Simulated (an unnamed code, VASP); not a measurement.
# Al36N37 at 3 levels of theory: results, times and hardware

The system is a supercell of composition Al36N37 with a charge of −1 per cell. A run at the HSE06 level (73 atoms, 1×1×1 shifted k mesh) needed 86 s in the unnamed code, on 8 threads of an Arm Neoverse V2.

Cell: 73 atoms, edges of 9.389, 9.389 and 10.035 Å, angles of 90°, 90° and 120°, 10.49 Å³ per atom. Single points with forces, run with the unnamed code. Settings: a 1×1×1 shifted k mesh; no spin polarisation. Each one ran with 8 threads of an Arm Neoverse V2.

| Method | Basis | Gap (eV) | Largest force (eV/Å) | Wall time |
| --- | --- | --- | --- | --- |
| r²SCAN | PAW (an earlier set), 500 eV | 3.74 | 0.178 | 9.0 s |
| HSE06 | PAW (an earlier set), 420 eV | 4.86 | 0.473 | 86 s |

No ratio is drawn from the two times, since the runs differ in settings.

The cell is the same as above. Single points with forces, stress and fields on a grid, computed with VASP 6.6.1. Settings: a 1×1×1 shifted k mesh; no spin polarisation; symmetry off.

| Method | Basis | Largest force (eV/Å) | Hardware |
| --- | --- | --- | --- |
| PBE | PAW (Al, N), 520 eV | 0.076 | 1 MPI rank, AMD EPYC (Zen 5) |
| r²SCAN | PAW (Al, N), 580 eV | 0.195 | 1 MPI rank, Intel Xeon (Emerald Rapids) |

The HSE06 run was launched with `dft run input.yaml --threads 8 --pin off --max-ram 19783MiB --backend cpu --events-out ev --progress --plain --runs-dir out`.

Times are wall-clock times, each measured once on a host shared with other jobs, which makes it rough. The unnamed code was a development build of December 2026, and later builds may differ in speed. Gaps lie between the cell's highest filled and lowest empty level on the k mesh. The 1×1×1 mesh is coarse, and a denser one would cost more. Results belong to these settings; their convergence is not shown here.
